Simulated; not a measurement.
The cost of calculations on CH3ClSZn

CH3ClSZn (SMILES C[S][Zn][Cl]) has 7 atoms, and is taken here as neutral and with spin multiplicity 1. A run at the CCSD(T)/def2-TZVPP level (221 basis functions) needed 27 s, on 4 threads of an Intel Xeon 6975P-C (Granite Rapids). Every run below took under a minute.

Neighbour distances: Zn–Cl 2.10 Å, Zn–S 2.15 Å, C–S 1.82 Å, C–H 1.09 Å. Single points, computed with an electronic-structure code. Each run used 4 threads of an Intel Xeon 6975P-C (Granite Rapids).

Method     Basis                       Energy (hartree)  Correlation energy (hartree)  HOMO–LUMO gap (eV)  Dipole (D)  Wall time  Notes
BLYP-D4    def2-TZVPP (221 functions)  −2677.89532       –                             3.78                –           1.2 s
revPBE-D4  def2-TZVPP (221 functions)  −2677.55370       –                             3.95                –           1.1 s
B97M-V     def2-TZVPP (221 functions)  −2677.25127       –                             4.32                –           4.2 s
r²SCAN-D4  def2-TZVPP (221 functions)  −2677.73397       –                             4.43                2.21        2.7 s      also forces
BHLYP-D4   def2-TZVPP (221 functions)  −2677.76639       –                             7.74                –           2.3 s
HSE06-D4   def2-TZVPP (221 functions)  −2677.22617       –                             5.17                –           2.4 s
PBE0-D4    def2-TZVPP (221 functions)  −2677.24542       –                             5.94                –           2.0 s
B2PLYP     def2-TZVPP (221 functions)  −2677.25271       –                             –                   –           2.9 s      20 frozen orbitals
MP2        def2-QZVPP (387 functions)  −2675.77111       −1.12197                      –                   –           9.0 s      20 frozen orbitals
RPA@PBE    def2-TZVPP (221 functions)  −2676.03120       −1.52443                      –                   –           2.3 s      20 frozen orbitals
CCSD(T)    def2-TZVPP (221 functions)  −2675.65242       −1.07201                      –                   –           27 s       20 frozen orbitals

At the same numerical settings on the same kind of machine, B2PLYP/def2-TZVPP took about 2.4 times as long as BLYP-D4/def2-TZVPP, RPA@PBE/def2-TZVPP about 1.9 times and CCSD(T)/def2-TZVPP about 22 times. No ratio to BLYP-D4/def2-TZVPP is drawn for r²SCAN-D4/def2-TZVPP or MP2/def2-QZVPP, since the runs differ in settings.

Each time is the wall time of a single run on a host shared with other jobs, which makes it rough. The times of the program are those of a development build of December 2026. Unless noted, its times include a search for a lower state from other starts. The results hold for the settings shown, and need not be converged.
